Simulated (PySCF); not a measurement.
# The cost of calculations on C2H10AsBOSi

C2H10AsBOSi has 16 atoms, and is taken here as neutral and with spin multiplicity 1. An NMR calculation at the B3LYP/pcSseg-1 level (183 basis functions) needed 24 s in PySCF, on 1 thread of an Arm Neoverse V1. Every run below took under a minute.

Neighbour distances include: Si–O 1.61 Å, B–O 1.32 Å, C–C 1.33 Å, B–C 1.57 Å. No bond of normal length joins C2H7BOSi and AsH3, which come within 2.98 Å. NMR calculations, computed with PySCF 2.14.0 (with in-house routines). Settings: density fitting. Hardware for each run: 1 thread of an Arm Neoverse V1.

| Method | Basis | Mean C shielding (ppm) | Mean H shielding (ppm) | HOMO–LUMO gap (eV) | Wall time | Notes |
| --- | --- | --- | --- | --- | --- | --- |
| BLYP | 6-31G (96 functions) | 63.7 | 28.22 | 4.26 | 17 s | also field gradients and a triplet excitation |
| B3LYP | pcSseg-1 (183 functions) | 35.2 | 27.22 | 5.88 | 24 s |  |
| PBE0 | pcSseg-1 (183 functions) | 40.1 | 27.01 | 6.27 | 27 s | also field gradients |

No ratio to BLYP/6-31G is drawn for B3LYP/pcSseg-1 or PBE0/pcSseg-1, since the runs differ in settings.

Each time is the wall time of a single run on a shared host, where other jobs can slow it. Results belong to these settings; their convergence is not shown here.
